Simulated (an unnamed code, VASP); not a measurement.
# LuAsO4 at 2 levels of theory: results, times and hardware

The system is a crystal of composition LuAsO4. A relaxation of cell and atoms at the r²SCAN+rVV10 level (6 atoms, 6×6×6 k mesh) took 3.1 min in the unnamed code, on 2 threads of an AMD EPYC 7R13 (Zen 3).

Starting cell: 6 atoms, space group I-4, edges of 5.999 Å, angles of 120.6°, 120.6° and 88.9°, 25.20 Å³ per atom. Relaxation of cell and atoms, run with the unnamed code. Further output: fields on a grid. Settings: plane waves to 500 eV with PAW; a 6×6×6 k mesh; no spin polarisation. r²SCAN+rVV10 took 3.1 min on 2 threads of an AMD EPYC 7R13 (Zen 3). Result: relaxed volume 23.78 Å³/atom, gap 4.77 eV.

Another cell: 6 atoms, space group I-4, edges of 5.999 Å, angles of 120.7°, 120.7° and 88.8°, 25.17 Å³ per atom. Single point with forces, stress and fields on a grid, computed with VASP 6.6.1. Settings: plane waves to 600 eV with PAW (As, Lu, O); a 6×6×6 k mesh; no spin polarisation; PBEsol. Result: gap 4.25 eV, pressure 1.2 GPa, largest force 0.350 eV/Å.

The r²SCAN+rVV10 run was launched with `dft run input.yaml --threads 2 --pin off --max-ram 20275MiB --backend cpu --events-out ev --progress --plain --runs-dir out`.

Each time is the wall time of a single run on a host shared with other jobs, which makes it rough. The times of the unnamed code are those of a development build of December 2026. Gaps are read on the k mesh, which can miss the band edges. The results hold for the settings shown, and need not be converged.
